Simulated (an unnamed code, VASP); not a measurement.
# How long does HSE06 take for Ga3BAs4?

The system is a crystal of composition Ga3BAs4. A run at the HSE06 level (8 atoms, 4×4×4 k mesh) took 70 s in the unnamed code, on 4 threads of an Intel Xeon 6975P-C (Granite Rapids).

Cell: 8 atoms, space group P-43m, edges of 5.450 Å, angles of 90°, 20.24 Å³ per atom. Single points with forces and stress, run with the unnamed code. Settings: no spin polarisation.

| Method | Basis | k mesh | Gap (eV) | Pressure (GPa) | Largest force (eV/Å) | Wall time | Hardware | Notes |
| --- | --- | --- | --- | --- | --- | --- | --- | --- |
| PBE | PAW, 420 eV | 6×6×6 | 0.59 | 2.7 | 0.195 | 5.5 s | 4 threads, Intel Xeon 6975P-C (Granite Rapids) | also bands on a path and fields on a grid |
| r²SCAN | PAW, 500 eV | 4×4×4 | 0.80 | 0.0 | 0.001 | 10 s | 2 threads, Arm Neoverse V1 |  |
| HSE06 | PAW, 420 eV | 4×4×4 | 1.20 | 0.3 | 0.127 | 70 s | 4 threads, Intel Xeon 6975P-C (Granite Rapids) | also bands on a path |
| PBE0 | PAW, 420 eV | 4×4×4 | 1.82 | 0.1 | 0.109 | 67 s | 4 threads, Intel Xeon 6975P-C (Granite Rapids) | also bands on a path and fields on a grid |

No ratio to PBE is drawn for r²SCAN, HSE06 or PBE0, since the runs differ in hardware or settings.

Starting cell: 8 atoms, space group P-43m, edges of 5.511 Å, angles of 90°, 20.92 Å³ per atom. Relaxation of cell and atoms, run with VASP 6.6.1. Settings: plane waves to 600 eV with PAW (As, B, Ga_d); a 4×4×4 k mesh; no spin polarisation; r²SCAN. Result: relaxed volume 20.26 Å³/atom, gap 0.80 eV.

The HSE06 run was launched with `dft run input.yaml --threads 4 --pin off --max-ram 6451MiB --backend cpu --events-out ev --progress --plain --runs-dir out`.

Each time is the wall time of a single run on a host shared with other jobs, which makes it rough. The times of the unnamed code are those of a development build of December 2026. Gaps are read on the k mesh, which can miss the band edges. The results hold for the settings shown, and need not be converged.
